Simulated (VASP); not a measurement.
# The cost of calculations on CdPb3Te2

The system is a crystal of composition CdPb3Te2. A run at the r²SCAN level (6 atoms, 8×8×4 k mesh) took 16 min in VASP, with 1 MPI rank on an AMD EPYC (Zen 5).

Cell: 6 atoms, space group P-4m2, edges of 4.608, 4.608 and 9.229 Å, angles of 90°, 32.67 Å³ per atom. Single points with forces and stress, computed with VASP 6.6.1. Settings: an 8×8×4 k mesh; no spin polarisation.
- PBE (plane waves to 520 eV with PAW (Cd, Pb_d, Te)): 11 min with 1 MPI rank on an Intel Xeon Platinum 8259CL (Cascade Lake); no gap, pressure 0.0 GPa, largest force 0.001 eV/Å
- r²SCAN (plane waves to 550 eV with PAW (Cd, Pb_d, Te)): 16 min with 1 MPI rank on an AMD EPYC (Zen 5); no gap, pressure −0.7 GPa, largest force 0.088 eV/Å

No cost ratio is given, since the runs differ in hardware and settings. The time of r²SCAN includes a first step with PBE, which took 3.7 min.

Each step of the r²SCAN run was launched with `mpirun -np 1 vasp_std > vasp.out`.

Each time is the wall time of a single run on a shared host, where other jobs can slow it. Results belong to these settings; their convergence is not shown here.
